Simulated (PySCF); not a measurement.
# How long does MP2 take for C2H7BBrO?

C2H7BBrO (SMILES COC[BH2-]Br) has 12 atoms, and is taken here with a charge of −1 and with spin multiplicity 1. A run at the MP2/cc-pVDZ level (118 basis functions) finished in 1.9 min in PySCF, on 1 thread of an Intel Xeon at 2.5 GHz (Skylake/Cascade Lake). Every run below took under five minutes.

Neighbour distances include: B–Br 2.02 Å, C–O 1.39 to 1.43 Å, B–C 1.64 Å, C–H 1.09 to 1.11 Å. Single points with forces, computed with PySCF 2.14.0. Each run used 1 thread of an Intel Xeon at 2.5 GHz (Skylake/Cascade Lake).
- BLYP (6-31G, 77 functions): 76 s; energy −2754.20716 hartree, HOMO–LUMO gap 5.87 eV
- HF (def2-SVP, 123 functions): 41 s; energy −2751.35766 hartree, HOMO–LUMO gap 12.99 eV
- B3LYP (6-31G*, 109 functions; Cartesian functions): 1.8 min; energy −2754.44693 hartree, HOMO–LUMO gap 7.80 eV
- PBE0 (def2-SVP, 123 functions): 1.8 min; energy −2753.75421 hartree, HOMO–LUMO gap 7.17 eV
- MP2 (cc-pVDZ, 118 functions; 13 frozen orbitals): 1.9 min; energy −2752.50053 hartree, correlation energy −0.71311 hartree

With matching settings and hardware, PBE0/def2-SVP took about 2.7 times as long as HF/def2-SVP. No ratio to HF/def2-SVP is drawn for B3LYP/6-31G* or MP2/cc-pVDZ, since the runs differ in settings.

The MP2/cc-pVDZ run was launched with `OMP_NUM_THREADS=1 python job.py`.

Times are wall-clock times, each measured once on a host shared with other jobs, which makes it rough. Results belong to these settings; their convergence is not shown here.
